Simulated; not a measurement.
# C2H2FSi at 2 levels of theory: results, times and hardware

C2H2FSi (SMILES FC#C[SiH2]) has 6 atoms, and is taken here as neutral and with spin multiplicity 2. A run at the r²SCAN-D4/def2-SVP level (70 basis functions) needed 3.0 s, on 1 thread of an Arm Neoverse V1. Every run below took under ten seconds.

Neighbour distances: Si–C 1.82 Å, C–F 1.29 Å, C–C 1.21 Å, Si–H 1.45 Å. Single points, computed with an electronic-structure code. Settings: unrestricted. Each run used 1 thread of an Arm Neoverse V1.
- r²SCAN-D4 (def2-SVP, 70 functions; no search from other starts): 3.0 s; energy −466.26314 hartree
- HF (STO-3G, 26 functions): 0.18 s; energy −459.47322 hartree

No ratio is drawn from the two times, since the runs differ in settings. ⟨S²⟩ of the unrestricted determinant reaches 0.94, against 0.75 for a pure spin state.

The r²SCAN-D4/def2-SVP run was launched with `dft run input.yaml --threads 1 --pin off --max-ram 2610MiB --events-out events.jsonl --progress --plain --runs-dir runs`.

Times are wall-clock times, each measured once on a host shared with other jobs, which makes it rough. The times of the program are those of a development build of December 2026. Unless noted, its times include a search for a lower state from other starts. Results belong to these settings; their convergence is not shown here.
